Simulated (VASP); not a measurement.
# What PBEsol and r²SCAN cost for B10Si8C8P10

The system is an interface cell of composition B10Si8C8P10. A run at the r²SCAN level (36 atoms, 4×3×1 k mesh) took 38 min in VASP, with 1 MPI rank on an Intel Xeon.

Cell: 36 atoms, edges of 3.196, 4.520 and 27.958 Å, angles of 90°. Single points with forces and stress, run with VASP 6.6.1. Settings: no spin polarisation. Each run used 1 MPI rank on an Intel Xeon.

| Method | Basis | k mesh | Gap (eV) | Largest force (eV/Å) | Wall time | Notes |
| --- | --- | --- | --- | --- | --- | --- |
| PBEsol | PAW (B, C, P, Si), 520 eV | 2×2×2 | none | 16.831 | 13 min | also fields on a grid |
| r²SCAN | PAW (B, C, P, Si), 580 eV | 4×3×1 | none | 18.180 | 38 min |  |

No ratio is drawn from the two times, since the runs differ in settings. The forces show that the atoms are well away from equilibrium. The time of r²SCAN includes a first step with PBE, which took 13 min.

Each step of the r²SCAN run was launched with `mpirun -np 1 vasp_std > vasp.out`.

Times are wall-clock times, each measured once on a shared host, where other jobs can slow it. The 2×2×2 and 4×3×1 meshes are coarse, and a denser one would cost more. Results belong to these settings; their convergence is not shown here.
